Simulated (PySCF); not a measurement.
# The cost of calculations on C6H8FO2

C6H8FO2 (SMILES C=C(C(=O)[O-])C(C)CF) has 17 atoms, and is taken here with a charge of −1 and with spin multiplicity 1. An NMR calculation at the PBE0/pcSseg-1 level (193 basis functions) needed 35 s in PySCF, on 1 thread of an Arm Neoverse V2. Every run below took under a minute.

Neighbour distances: C–F 1.39 Å, C–O 1.24 Å, C–C 1.32 to 1.57 Å, C–H 1.08 to 1.10 Å. NMR calculations, run with PySCF 2.14.0 (with in-house routines). Settings: density fitting. Each one ran with 1 thread of an Arm Neoverse V2.
- B3LYP (MINI, 53 functions): 5.7 s; mean C shielding 146.5 ppm, mean H shielding 27.70 ppm, HOMO–LUMO gap 3.64 eV
- PBE0 (pcSseg-1, 193 functions; also field gradients and fields on a grid): 35 s; mean C shielding 84.6 ppm, mean H shielding 28.18 ppm, HOMO–LUMO gap 5.62 eV

No ratio is drawn from the two times, since the runs differ in settings.

Each time is the wall time of a single run on a shared host, where other jobs can slow it. The results hold for the settings shown, and need not be converged.
